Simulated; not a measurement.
# The cost of calculations on Sr32BeO32

The system is a supercell of composition Sr32BeO32 with a charge of +1 per cell. A run at the HSE06 level (65 atoms, 1×1×1 shifted k mesh) took 29 s, on one NVIDIA GB200 GPU and 8 threads of an Arm Neoverse V2.

Cell: 65 atoms, edges of 10.245 Å, angles of 90°, 16.55 Å³ per atom. Single points with forces, populations and analysis of states, run with an electronic-structure code. Settings: a 1×1×1 shifted k mesh; spin-polarised; symmetry off. Each run used one NVIDIA GB200 GPU and 8 threads of an Arm Neoverse V2.

| Method | Basis | Gap (eV) | Largest force (eV/Å) | Net moment (μB) | Wall time |
| --- | --- | --- | --- | --- | --- |
| r²SCAN | PAW, 500 eV | 0.11 | 0.072 | 0.99 | 6.6 s |
| HSE06 | PAW, 420 eV | 0.38 | 0.084 | 1.00 | 29 s |

No ratio is drawn from the two times, since the runs differ in settings. At one k point in this cell, the results of HSE06 may be off.

The HSE06 run was launched with `dft run in.yaml --threads 8 --pin off --max-ram 118750MiB --runs-dir r --events-out ev --progress --plain --backend cuda --devices 0, --max-vram 170GiB`.

Each time is the wall time of a single run on a shared host, where other jobs can slow it. Other jobs may have used the GPU too. The times of the program are those of a development build of December 2026. With spin, its times can include a search for a lower state. Gaps lie between the cell's highest filled and lowest empty level on the k mesh. Some runs may not have reached the lowest state. Results belong to these settings; their convergence is not shown here.
